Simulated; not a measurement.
# Timings for Na32NF31: r²SCAN and HSE06

The system is a supercell of composition Na32NF31 with a charge of −1 per cell. A run at the HSE06 level (64 atoms, 1×1×1 shifted k mesh) needed 40 s, on one NVIDIA H100 GPU and 4 threads of an AMD EPYC 7R13 (Zen 3). Every run below took under a minute.

Cell: 64 atoms, edges of 9.260 Å, angles of 90°, 12.41 Å³ per atom. Single points with forces, populations and analysis of states, computed with an electronic-structure code. Settings: a 1×1×1 shifted k mesh; spin-polarised; symmetry off. Each run used one NVIDIA H100 GPU and 4 threads of an AMD EPYC 7R13 (Zen 3).

| Method | Basis | Gap (eV) | Largest force (eV/Å) | Net moment (μB) | Wall time |
| --- | --- | --- | --- | --- | --- |
| r²SCAN | PAW, 500 eV | 1.47 | 0.029 | 1.00 | 8.6 s |
| HSE06 | PAW, 420 eV | 2.65 | 0.047 | 1.00 | 40 s |

No ratio is drawn from the two times, since the runs differ in settings.

Starting cell: 64 atoms, edges of 9.260 Å, angles of 90°, 12.41 Å³ per atom. Its atoms' positions may differ from those above. Relaxation of the atoms, computed with an electronic-structure code. Further output: populations and analysis of states. Settings: plane waves to 420 eV with PAW; a 1×1×1 shifted k mesh; spin-polarised; symmetry off. HSE06 took 27 s on one NVIDIA GB200 GPU and 8 threads of an Arm Neoverse V2. Result: gap 2.65 eV, net moment 1.00 μB.

The HSE06 (single point) run was launched with `dft run in.yaml --threads 4 --pin off --max-ram 42750MiB --runs-dir r --events-out ev --progress --plain --backend cuda --devices 0, --max-vram 37GiB`.

Times are wall-clock times, each measured once on a shared host, where other jobs can slow it. Other jobs may have used the GPU too. The program was a development build of December 2026, and later builds may differ in speed. With spin, its times can include a search for a lower state. Gaps lie between the cell's highest filled and lowest empty level on the k mesh. Results belong to these settings; their convergence is not shown here.
